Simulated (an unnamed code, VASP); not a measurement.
# PtAg2S3: results and run times by method

The system is a crystal of composition PtAg2S3. A relaxation of cell and atoms at the r²SCAN+rVV10 level (6 atoms, 12×12×4 k mesh) needed 1.8 h in VASP, with 1 MPI rank on an Intel Xeon.

Starting cell: 6 atoms, space group P-3m1, edges of 3.632, 3.632 and 9.005 Å, angles of 90°, 90° and 120°, 17.15 Å³ per atom. Relaxation of cell and atoms, run with VASP 6.6.1. Settings: plane waves to 550 eV with PAW (Ag, Pt, S); a 12×12×4 k mesh; no spin polarisation. r²SCAN+rVV10 took 1.8 h with 1 MPI rank on an Intel Xeon. Result: relaxed volume 17.63 Å³/atom, no gap.

The time of r²SCAN+rVV10 includes a first relaxation with PBE, which took 22 min.

Starting cell: 6 atoms, space group P-3m1, edges of 3.958, 3.958 and 9.790 Å, angles of 90°, 90° and 120°, 22.14 Å³ per atom. Relaxation of cell and atoms, computed with the unnamed code. Settings: plane waves to 420 eV with PAW; a 6×6×2 k mesh; no spin polarisation; PBEsol. Result: relaxed volume 17.15 Å³/atom, no gap.

Each step of the r²SCAN+rVV10 run was launched with `mpirun -np 1 vasp_std > vasp.out`.

Times are wall-clock times, each measured once on a shared host, where other jobs can slow it. The results hold for the settings shown, and need not be converged.
